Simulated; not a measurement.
# How long does CCSD(T) take for C4H6S2Si?

C4H6S2Si (SMILES [SiH3]c1ccsc1S) has 13 atoms, and is taken here as neutral and with spin multiplicity 1. A run at the CCSD(T)/def2-SVP level (140 basis functions) needed 34 s, on 2 threads of an Intel Xeon Platinum 8259CL (Cascade Lake). Every run below took under a minute.

Neighbour distances include: C–S 1.71 to 1.76 Å, Si–C 1.88 Å, C–C 1.37 to 1.43 Å, S–H 1.35 Å. Single points, computed with an electronic-structure code. Hardware for each run: 2 threads of an Intel Xeon Platinum 8259CL (Cascade Lake).

| Method | Basis | Energy (hartree) | Correlation energy (hartree) | Wall time | Notes |
| --- | --- | --- | --- | --- | --- |
| MP2 | def2-TZVPP (334 functions) | −1240.13973 | −1.11455 | 26 s | 19 frozen orbitals |
| CCSD(T) | def2-SVP (140 functions) | −1239.46410 | −0.99074 | 34 s | 19 frozen orbitals |

No cost ratio is given, since the runs differ in settings.

Another geometry was used too. Neighbour distances include: C–S 1.72 to 1.75 Å, Si–C 1.88 Å, C–C 1.35 to 1.42 Å, S–H 1.33 Å. Single point, computed with an electronic-structure code. Settings: def2-SVP (140 functions); no search from other starts. r²SCAN-D4 took 3.3 s on 2 threads of an Intel Xeon Platinum 8259CL (Cascade Lake). Result: energy −1241.27009 hartree, HOMO–LUMO gap 4.03 eV.

The CCSD(T)/def2-SVP run was launched with `dft run input.yaml --threads 2 --pin off --max-ram 5220MiB --events-out events.jsonl --progress --plain --runs-dir runs`.

Each time is the wall time of a single run on a shared host, where other jobs can slow it. The program was a development build of December 2026, and later builds may differ in speed. Unless noted, its times include a search for a lower state from other starts. The results hold for the settings shown, and need not be converged.
